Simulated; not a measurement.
# The cost of calculations on C5H3ClOS

C5H3ClOS (SMILES O=C1C=C(Cl)C(=S)C1) has 11 atoms, and is taken here as neutral and with spin multiplicity 1. A run at the r²SCAN-D4/def2-SVP level (135 basis functions) finished in 1.9 s, on 4 threads of an Arm Neoverse V1. Every run below took under ten seconds.

Neighbour distances include: C–Cl 1.70 Å, C–S 1.62 Å, C–O 1.20 Å, C–C 1.35 to 1.52 Å. Single points, computed with an electronic-structure code. Hardware for each run: 4 threads of an Arm Neoverse V1.
- r²SCAN-D4 (def2-SVP, 135 functions; no search from other starts): 1.9 s; energy −1125.25645 hartree
- HF (STO-3G, 51 functions): 0.26 s; energy −1110.29221 hartree

No ratio is drawn from the two times, since the runs differ in settings.

The r²SCAN-D4/def2-SVP run was launched with `dft run input.yaml --threads 4 --pin off --max-ram 7830MiB --events-out events.jsonl --progress --plain --runs-dir runs`.

Each time is the wall time of a single run on a shared host, where other jobs can slow it. The program was a development build of December 2026, and later builds may differ in speed. Unless noted, its times include a search for a lower state from other starts. Results belong to these settings; their convergence is not shown here.
